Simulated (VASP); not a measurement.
How long does r²SCAN take for CdH2O2?

The system is a slab of composition CdH2O2. A run at the r²SCAN level (5 atoms, 5×5×3 k mesh) needed 2.3 min in VASP, with 1 MPI rank on an Intel Xeon Platinum 8481C (Sapphire Rapids). Every run below took under five minutes.

Cell: 5 atoms, edges of 3.577, 3.577 and 19.120 Å, angles of 90°, 90° and 120°. Single point with forces and stress, run with VASP 6.6.1. Settings: plane waves to 520 eV with PAW (Cd, H, O); a 9×9×1 k mesh; no spin polarisation. PBE took 1.7 min with 1 MPI rank on an Intel Xeon Platinum 8488C (Sapphire Rapids). Result: gap 2.28 eV, largest force 0.125 eV/Å.

Another structure of this composition: 5 atoms, edges of 3.516, 3.516 and 6.643 Å, angles of 90°, 90° and 120°. Single point with forces and stress, computed with VASP 6.6.1. Settings: plane waves to 580 eV with PAW (Cd, H, O); a 5×5×3 k mesh; no spin polarisation. r²SCAN took 2.3 min with 1 MPI rank on an Intel Xeon Platinum 8481C (Sapphire Rapids). Result: no gap, largest force 1.875 eV/Å.

The forces show that the atoms are well away from equilibrium. The time of r²SCAN includes a first step with PBE, which took 31 s.

Each step of the r²SCAN run was launched with:
    mpirun -np 1 vasp_std > vasp.out

Each time is the wall time of a single run on a shared host, where other jobs can slow it. Gaps lie between the cell's highest filled and lowest empty level on the k mesh. The results hold for the settings shown, and need not be converged.
